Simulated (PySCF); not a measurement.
# What mPW1PW91 and PBE0 cost for C4H5NS

C4H5NS (SMILES C#CCC(N)=S) has 11 atoms, and is taken here as neutral and with spin multiplicity 1. An NMR calculation at the PBE0 level (197 basis functions) took 45 s in PySCF, on 1 thread of an Arm Neoverse V2. Every run below took under a minute.

Neighbour distances include: C–S 1.64 Å, C–N 1.34 Å, C–C 1.20 to 1.51 Å, N–H 1.01 Å. NMR calculations with field gradients, run with PySCF 2.14.0 (with in-house routines). Settings: density fitting. Each one ran with 1 thread of an Arm Neoverse V2.
- PBE0 (Sadlej pVTZ, 197 functions; continuum solvent, tetrahydrofuran): 45 s; mean C shielding 97.4 ppm, mean H shielding 26.34 ppm, HOMO–LUMO gap 5.40 eV
- mPW1PW91 (pcSseg-1, 134 functions; continuum solvent, acetonitrile): 27 s; mean C shielding 83.3 ppm, mean H shielding 26.56 ppm, HOMO–LUMO gap 5.58 eV

No ratio is drawn from the two times, since the runs differ in settings.

Times are wall-clock times, each measured once on a shared host, where other jobs can slow it. Results belong to these settings; their convergence is not shown here.
